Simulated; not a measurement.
C9H7: results and run times by method

C9H7 (SMILES C#Cc1ccc([CH2+])cc1) has 16 atoms, and is taken here with a charge of +1 and with spin multiplicity 1. A run at the r²SCAN-D4/def2-SVP level (161 basis functions) took 2.1 s, on 4 threads of an Arm Neoverse V1. Every run below took under ten seconds.

Neighbour distances: C–C 1.21 to 1.44 Å, C–H 1.05 to 1.08 Å. Single points, computed with an electronic-structure code. Hardware for each run: 4 threads of an Arm Neoverse V1.

Method     Basis                     Energy (hartree)  Wall time  Notes
r²SCAN-D4  def2-SVP (161 functions)  −346.34314        2.1 s      no search from other starts
HF         STO-3G (52 functions)     −340.38436        0.24 s

No cost ratio is given, since the runs differ in settings.

The r²SCAN-D4/def2-SVP run was launched with:
    dft run input.yaml --threads 4 --pin off --max-ram 7830MiB --events-out events.jsonl --progress --plain --runs-dir runs

Times are wall-clock times, each measured once on a host shared with other jobs, which makes it rough. The times of the program are those of a development build of December 2026. Unless noted, its times include a search for a lower state from other starts. Results belong to these settings; their convergence is not shown here.
